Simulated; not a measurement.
# Na4: results and run times by method

Na4 has 4 atoms, and is taken here as neutral and with spin multiplicity 1. A run at the CCSD(T)/def2-TZVPP level (128 basis functions) took 23 s, on 4 threads of an Arm Neoverse V1, building on an earlier run.

Neighbour distances: Na–Na 3.15 to 3.59 Å. Single points, computed with an electronic-structure code. Settings: no search from other starts. Each one ran with 4 threads of an Arm Neoverse V1.

| Method | Basis | Energy (hartree) | Correlation energy (hartree) | HOMO–LUMO gap (eV) | Wall time | Notes |
| --- | --- | --- | --- | --- | --- | --- |
| LDA | def2-TZVP (128 functions) | −645.79103 | – | 0.56 | 0.70 s | started from an earlier run |
| BLYP | def2-TZVP (128 functions) | −649.17354 | – | 0.52 | 1.6 s | started from an earlier run |
| r²SCAN | def2-TZVP (128 functions) | −649.03875 | – | 0.78 | 3.1 s | started from an earlier run |
| HF | STO-3G (36 functions) | −638.56796 | – | 4.11 | 0.15 s |  |
| BHLYP | def2-TZVP (128 functions) | −649.13070 | – | 2.26 | 1.6 s | started from an earlier run |
| CAM-B3LYP | def2-TZVP (128 functions) | −649.12588 | – | 2.76 | 1.6 s | started from an earlier run |
| r²SCANh | def2-TZVP (128 functions) | −649.02773 | – | 1.09 | 2.8 s | started from an earlier run |
| MP2 | def2-TZVP (128 functions) | −648.11433 | −0.70278 | – | 1.1 s | 4 frozen orbitals; started from an earlier run |
| RPA@PBE | def2-TZVP (128 functions) | −648.47905 | −1.08759 | – | 2.4 s | 4 frozen orbitals; started from an earlier run |
| CCSD(T) | def2-TZVPP (128 functions) | −648.16095 | −0.74940 | – | 23 s | 4 frozen orbitals; started from an earlier run |

No ratio to LDA/def2-TZVP is drawn for the higher levels, because of different settings or a start from an earlier run.

The CCSD(T)/def2-TZVPP run was launched with `dft run in.yaml --threads 4 --pin off --events-out ev --progress --plain --max-ram 3916MiB`.

Each time is the wall time of a single run on a host shared with other jobs, which makes it rough. The times of the program are those of a development build of December 2026. The results hold for the settings shown, and need not be converged.
